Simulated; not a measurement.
AsN at 11 levels of theory: results, times and hardware

AsN has 2 atoms, and is taken here as neutral and with spin multiplicity 3, which need not be its ground state. A run at the CCSD(T)/cc-pVDZ level (41 basis functions) took 10 s, on 1 thread of an Arm Neoverse V1. Every run below took under a minute.

Neighbour distances: As–N 1.60 Å. Single points, run with an electronic-structure code. Settings: unrestricted. Each run used 1 thread of an Arm Neoverse V1.

Method   Basis                       Energy (hartree)  Correlation energy (hartree)  Wall time  Notes
PBE      cc-pVDZ (41 functions)      −2290.02498       –                             5.0 s
B97M-V   cc-pVDZ (41 functions)      −2289.99584       –                             18 s
r²SCAN   cc-pVDZ (41 functions)      −2290.38521       –                             12 s
HF       cc-pVDZ (41 functions)      −2288.49342       –                             1.6 s
B3LYP    cc-pVDZ (41 functions)      −2290.46347       –                             2.7 s
PBE0     cc-pVDZ (41 functions)      −2290.08872       –                             2.7 s
ωB97M-V  cc-pVDZ (41 functions)      −2290.28449       –                             11 s
B2PLYP   cc-pVDZ (41 functions)      −2289.95475       –                             3.8 s      15 frozen orbitals
MP2      aug-cc-pVDZ (59 functions)  −2308.14722       −0.20982                      6.5 s      10 frozen orbitals; scalar-relativistic
RPA@PBE  cc-pVDZ (41 functions)      −2288.81906       −0.35557                      9.0 s      15 frozen orbitals
CCSD(T)  cc-pVDZ (41 functions)      −2288.72771       −0.24185                      10 s       15 frozen orbitals

No ratio to PBE/cc-pVDZ is drawn for the higher levels, because of different settings or searches for a lower state. Some correlated runs don't start from the lowest Hartree–Fock determinant. ⟨S²⟩ of the unrestricted determinant reaches 2.41, against 2.00 for a pure spin state. The T1 diagnostic reaches 0.067, so coupled cluster is less dependable here than usual.

The CCSD(T)/cc-pVDZ run was launched with:
    dft run in.yaml --threads 1 --pin off --events-out ev --progress --plain --max-ram 2393MiB

Each time is the wall time of a single run on a shared host, where other jobs can slow it. The program was a development build of December 2026, and later builds may differ in speed. Unless noted, its times include a search for a lower state from other starts. Results belong to these settings; their convergence is not shown here.
